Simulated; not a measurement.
# How long does CCSD(T) take for SiH2BrCl3?

SiH2BrCl3 has 7 atoms, and is taken here as neutral and with spin multiplicity 1. A run at the CCSD(T)/def2-TZVPP level (244 basis functions) needed 2.0 min, on 8 threads of an Arm Neoverse V2. Every run below took under five minutes.

Neighbour distances: Si–Br 2.61 Å, Si–Cl 2.02 to 2.07 Å, Br–H 1.82 Å, Si–H 1.67 Å. The geometry comes from a search for a transition state. Single points, run with an electronic-structure code. Each one ran with 8 threads of an Arm Neoverse V2.

| Method | Basis | Energy (hartree) | Correlation energy (hartree) | HOMO–LUMO gap (eV) | Wall time | Notes |
| --- | --- | --- | --- | --- | --- | --- |
| BLYP-D4 | def2-TZVPP (244 functions) | −4245.62148 | – | – | 1.7 s |  |
| PBE-D4 | def2-TZVPP (244 functions) | −4244.51081 | – | – | 1.7 s |  |
| B97M-V | def2-TZVPP (244 functions) | −4244.70212 | – | – | 8.0 s |  |
| r²SCAN-D4 | def2-TZVPP (244 functions) | −4245.47280 | – | – | 3.6 s |  |
| HF | STO-3G (56 functions) | −4195.13180 | – | – | 0.20 s |  |
| B3LYP-D4 | def2-TZVPP (244 functions) | −4245.69747 | – | – | 2.7 s |  |
| PBE0-D4 | def2-TZVPP (244 functions) | −4244.73331 | – | 5.98 | 3.2 s |  |
| ωB97M-V | def2-TZVPP (244 functions) | −4245.36094 | – | – | 7.5 s |  |
| PBE-QIDH | def2-TZVPP (244 functions) | −4244.08027 | – | – | 4.6 s | 29 frozen orbitals |
| MP2 | def2-QZVPP (429 functions) | −4242.61715 | −1.39698 | – | 14 s | 29 frozen orbitals |
| RPA@PBE | def2-TZVPP (244 functions) | −4242.65375 | −1.60412 | – | 3.4 s | 29 frozen orbitals |
| CCSD(T) | def2-TZVPP (244 functions) | −4242.22667 | −1.10330 | – | 2.0 min | 29 frozen orbitals |

On like hardware and at like settings, PBE-QIDH/def2-TZVPP took about 2.8 times as long as PBE-D4/def2-TZVPP, RPA@PBE/def2-TZVPP about 2.1 times and CCSD(T)/def2-TZVPP about 74 times. No ratio to PBE-D4/def2-TZVPP is drawn for MP2/def2-QZVPP, since the runs differ in settings.

The CCSD(T)/def2-TZVPP run was launched with `dft run in.yaml --threads 8 --pin off --events-out ev --progress --plain --max-ram 19148MiB`.

Each time is the wall time of a single run on a shared host, where other jobs can slow it. The times of the program are those of a development build of December 2026. Unless noted, its times include a search for a lower state from other starts. Results belong to these settings; their convergence is not shown here.
